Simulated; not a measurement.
How long does r²SCAN take for C5H6OS?

C5H6OS (SMILES CC=C1COC1=S) has 13 atoms, and is taken here as neutral and with spin multiplicity 1. A run at the r²SCAN-D4/def2-SVP level (132 basis functions) finished in 1.7 s, on 4 threads of an Arm Neoverse V1.

Neighbour distances: C–S 1.61 Å, C–O 1.36 to 1.44 Å, C–C 1.33 to 1.51 Å, C–H 1.08 to 1.09 Å. Single points, run with an electronic-structure code. Each run used 4 threads of an Arm Neoverse V1.

Method     Basis                     Energy (hartree)  Wall time  Notes
r²SCAN-D4  def2-SVP (132 functions)  −667.00203        1.7 s      no search from other starts
HF         STO-3G (45 functions)     −657.46280        0.20 s

No ratio is drawn from the two times, since the runs differ in settings.

The r²SCAN-D4/def2-SVP run was launched with:
    dft run input.yaml --threads 4 --pin off --max-ram 7830MiB --events-out events.jsonl --progress --plain --runs-dir runs

Times are wall-clock times, each measured once on a shared host, where other jobs can slow it. The times of the program are those of a development build of December 2026. Unless noted, its times include a search for a lower state from other starts. The results hold for the settings shown, and need not be converged.
